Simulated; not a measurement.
# BeSnN2 at 5 levels of theory: results, times and hardware

The system is a crystal of composition BeSnN2. A run at the G₀W₀@PBE level (4 atoms, 6×6×6 k mesh) needed 6.5 min, on 2 threads of an Intel Xeon Platinum 8488C (Sapphire Rapids). Every run below took under ten minutes.

Cell: 4 atoms, space group R3m, edges of 5.429 Å, angles of 34.5°, 11.45 Å³ per atom. Single points, run with an electronic-structure code. Settings: no spin polarisation.

| Method | Basis | k mesh | Gap (eV) | Pressure (GPa) | Largest force (eV/Å) | Wall time | Hardware | Notes |
| --- | --- | --- | --- | --- | --- | --- | --- | --- |
| PBE | PAW, 420 eV | 10×10×10 | 0.44 | 4.0 | 0.360 | 7.2 s | 2 threads, Arm Neoverse V1 | also forces, stress and bands on a path |
| r²SCAN | PAW, 500 eV | 6×6×6 | 0.77 | 0.0 | 0.005 | 2.7 s | 4 threads, Intel Xeon Platinum 8259CL (Cascade Lake) | also forces, stress and fields on a grid |
| HSE06 | PAW, 420 eV | 6×6×6 | 1.53 | −2.0 | 0.237 | 66 s | 4 threads, Arm Neoverse V1 | also forces, stress and bands on a path |
| G₀W₀@HSE06 | PAW, 420 eV | 6×6×6 | 1.88 | – | – | 9.2 min | 2 threads, Intel Xeon Platinum 8488C (Sapphire Rapids) | 172 empty bands; screening to 140 eV; contour deformation |
| G₀W₀@PBE | PAW, 420 eV | 6×6×6 | 1.11 | – | – | 6.5 min | 2 threads, Intel Xeon Platinum 8488C (Sapphire Rapids) | 172 empty bands; screening to 140 eV; contour deformation |

No ratio to PBE is drawn for the higher levels, since the runs differ in hardware and settings. The 1.88 eV of G₀W₀@HSE06 is a quasiparticle gap; its starting point has 1.53 eV.

Starting cell: 8 atoms, space group R3m, edges of 10.402 Å, angles of 18.2°, 12.00 Å³ per atom. Relaxation of cell and atoms, run with an electronic-structure code. Settings: plane waves to 500 eV with PAW; an 8×8×8 k mesh; no spin polarisation. r²SCAN took 1.8 min on 2 threads of an AMD EPYC 7R13 (Zen 3). Result: relaxed volume 11.73 Å³/atom, no gap.

The G₀W₀@PBE run was launched with `dft run input.yaml --threads 2 --pin off --max-ram 3686MiB --backend cpu --events-out ev --progress --plain --runs-dir out`.

Each time is the wall time of a single run on a host shared with other jobs, which makes it rough. The program was a development build of December 2026, and later builds may differ in speed. Gaps are read on the k mesh, which can miss the band edges. The results hold for the settings shown, and need not be converged.
